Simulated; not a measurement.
# What PBE and full CI cost for GaH2

GaH2 has 3 atoms, and is taken here with a charge of +1 and with spin multiplicity 1. A run at the full CI/cc-pVQZ level (128 basis functions) needed 50 s, on one NVIDIA H100 GPU and 2 threads of an AMD EPYC 7R13 (Zen 3).

Neighbour distances: Ga–H 1.77 Å. Single points, computed with an electronic-structure code.

| Method | Basis | Energy (hartree) | Correlation energy (hartree) | Wall time | Hardware | Notes |
| --- | --- | --- | --- | --- | --- | --- |
| BLYP | aug-cc-pVTZ (105 functions) | −1925.72775 | – | 8.5 s | 1 thread, Intel Xeon 6975P-C (Granite Rapids) | unrestricted |
| PBE | aug-cc-pVTZ (105 functions) | −1925.35619 | – | 8.0 s | 1 thread, Intel Xeon 6975P-C (Granite Rapids) | unrestricted |
| r²SCAN | aug-cc-pVTZ (105 functions) | −1925.63917 | – | 15 s | 1 thread, Intel Xeon 6975P-C (Granite Rapids) | unrestricted |
| HF | aug-cc-pVTZ (105 functions) | −1924.05255 | – | 3.5 s | 1 thread, Intel Xeon 6975P-C (Granite Rapids) | unrestricted |
| B3LYP | aug-cc-pVTZ (105 functions) | −1925.70695 | – | 9.0 s | 1 thread, Intel Xeon 6975P-C (Granite Rapids) | unrestricted |
| PBE0 | aug-cc-pVTZ (105 functions) | −1925.39536 | – | 5.5 s | 1 thread, Intel Xeon 6975P-C (Granite Rapids) | unrestricted |
| ωB97M-V | aug-cc-pVTZ (105 functions) | −1925.53203 | – | 25 s | 1 thread, Intel Xeon 6975P-C (Granite Rapids) | unrestricted |
| B2PLYP | aug-cc-pVTZ (105 functions) | −1925.23564 | – | 8.0 s | 1 thread, Intel Xeon 6975P-C (Granite Rapids) | 14 frozen orbitals; unrestricted |
| MP2 | x2c-TZVPPall (76 functions) | −1943.13709 | −0.22241 | 0.63 s | 1 thread, Intel Xeon 6975P-C (Granite Rapids) | 9 frozen orbitals |
| RPA@PBE | aug-cc-pVTZ (105 functions) | −1924.16768 | −0.14144 | 11 s | 1 thread, Intel Xeon 6975P-C (Granite Rapids) | 14 frozen orbitals; unrestricted |
| CCSD(T) | aug-cc-pVTZ (105 functions) | −1924.11164 | −0.10665 | 2.7 s | 1 thread, Intel Xeon 6975P-C (Granite Rapids) | 14 frozen orbitals |
| CCSD(T) | def2-QZVPP (149 functions) | −1924.11631 | −0.10716 | 13 s | 1 thread, Arm Neoverse V2 | 14 frozen orbitals |
| CCSDT(Q) | aug-cc-pVTZ (105 functions) | −1924.11248 | −0.10749 | 15 s | 1 thread, Intel Xeon 6975P-C (Granite Rapids) | 14 frozen orbitals |
| full CI | aug-cc-pVTZ (105 functions) | −1924.11244 | – | 33 s | 1 thread, Intel Xeon 6975P-C (Granite Rapids) | 14 frozen orbitals |
| full CI | cc-pVQZ (128 functions) | −1924.11719 | – | 50 s | 1 × NVIDIA H100 + 2 threads, AMD EPYC 7R13 (Zen 3) | 14 frozen orbitals |

With matching settings and hardware, CCSDT(Q)/aug-cc-pVTZ took about 5.3 times as long as CCSD(T)/aug-cc-pVTZ, and full CI/aug-cc-pVTZ about 12 times. No ratio to CCSD(T)/aug-cc-pVTZ is drawn for full CI/cc-pVQZ, since the runs differ in hardware and settings. ⟨S²⟩ of the unrestricted determinant reaches 1.02, against 0.00 for a pure spin state. CCSDT(Q)/aug-cc-pVTZ lies 0.84 millihartree below CCSD(T)/aug-cc-pVTZ.

Another geometry was used too. Neighbour distances: Ga–H 1.59 Å. Single points, run with an electronic-structure code.

| Method | Basis | Energy (hartree) | Correlation energy (hartree) | HOMO–LUMO gap (eV) | Wall time | Hardware | Notes |
| --- | --- | --- | --- | --- | --- | --- | --- |
| PBE | aug-cc-pVDZ (54 functions) | −1925.36160 | – | 3.25 | 0.66 s | 1 thread, Arm Neoverse V1 |  |
| CCSD(T) | def2-QZVPP (149 functions) | −1924.20593 | −0.08341 | – | 5.5 s | 1 × NVIDIA H100 + 2 threads, AMD EPYC 7R13 (Zen 3) | 14 frozen orbitals |

No cost ratio is given, since the runs differ in hardware and settings.

The full CI/cc-pVQZ run was launched with `dft run in.yaml --threads 2 --pin off --events-out ev --progress --plain --max-ram 24576MiB --backend cuda --devices 0, --max-vram 18GiB`.

Times are wall-clock times, each measured once on a shared host, where other jobs can slow it. Other jobs may have used the GPU too. The program was a development build of December 2026, and later builds may differ in speed. Unless noted, its times include a search for a lower state from other starts. The results hold for the settings shown, and need not be converged.
